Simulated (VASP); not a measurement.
Here is a VASP 6.6.1 calculation.

The input INCAR:

```
SYSTEM = Au
PREC     = Accurate       ! precision mode
ENCUT    = 600            ! plane-wave cutoff, eV
EDIFF    = 1E-8           ! SCF threshold, eV
ISMEAR   = -1             ! smearing method
SIGMA    = 0.1            ! smearing width, eV
LREAL    = .False.        ! projectors in reciprocal space
LASPH    = .True.         ! aspherical terms in the spheres
NELM     = 150            ! most SCF steps
ALGO     = Normal         ! electronic algorithm
ISIF     = 3              ! what is computed and relaxed
LWAVE    = .False.        ! write WAVECAR
LCHARG   = .False.        ! write CHGCAR
ISPIN    = 2              ! spin polarisation
MAGMOM   = -0.18          ! initial moments
LORBIT   = 11             ! projections on sites
LMAXMIX  = 4              ! l up to which the mixer works
GGA      = PS             ! functional
NBANDS   = 16             ! bands
IBRION   = 6              ! ionic algorithm
NFREE    = 2            
POTIM    = 0.015          ! step
NSW      = 1              ! ionic steps
```

Contents of KPOINTS:

```
regular mesh
0
Gamma
  8 8 8
  0 0 0
```

POSCAR

```
Au
1.0
    2.8779245994      0.0000000000      0.0000000000
    1.4389622997      2.4923558133      0.0000000000
    1.4389622997      0.8307852711      2.3498155956
Au
1
Direct
    0.0000000000      0.0000000000      0.0000000000
```

Potentials or basis: VASP PAW PBE potentials, release 64 (Au).

Command:

```bash
$ cat potpaw_PBE.64/Au/POTCAR > POTCAR
$ mpirun -np 1 vasp_std > vasp.out
```

Question: Estimate the Voigt bulk modulus.

Answer: 187 GPa.

Question: What does it give for the net moment?

Answer: 0.00 μB per cell.

Clamped-ion elastic tensor (GPa):
```
175 195 192   5   0   0
195 175 192  -5   0   0
192 192 178   0   0   0
  5  -5   0 -14   0   0
  0   0   0   0 -14   5
  0   0   0   0   5 -10
```

Note on the elastic constants: the cell is under a pressure of 2.5 GPa, the mean of the first three numbers on OUTCAR's first "in kB" line. By convention, VASP's IBRION = 6 tables give the curvature of the energy in logarithmic strain, while the moduli and stability follow from the slopes of stress against strain. In a stressed cell the two differ by the pressure in the nine constants of the upper-left block (C11, C12, …, C33). So 2.5 GPa was added to those nine, and the others, such as C44, are unchanged. That makes C11 175 GPa in place of 173, and the Voigt bulk modulus 187 GPa in place of 185.

Caveat: the cell is under stress, which shifts elastic constants; the elastic tensor has a negative eigenvalue, so either the cell is unstable as it stands or the mesh is too thin; the PAW data sets were made with another functional, which shifts forces and pressure a little.

The PBEsol elastic-constant run behind this took 13 min of wall time on one MPI rank of Intel Xeon 8259CL. The host was shared, so the time is rough.
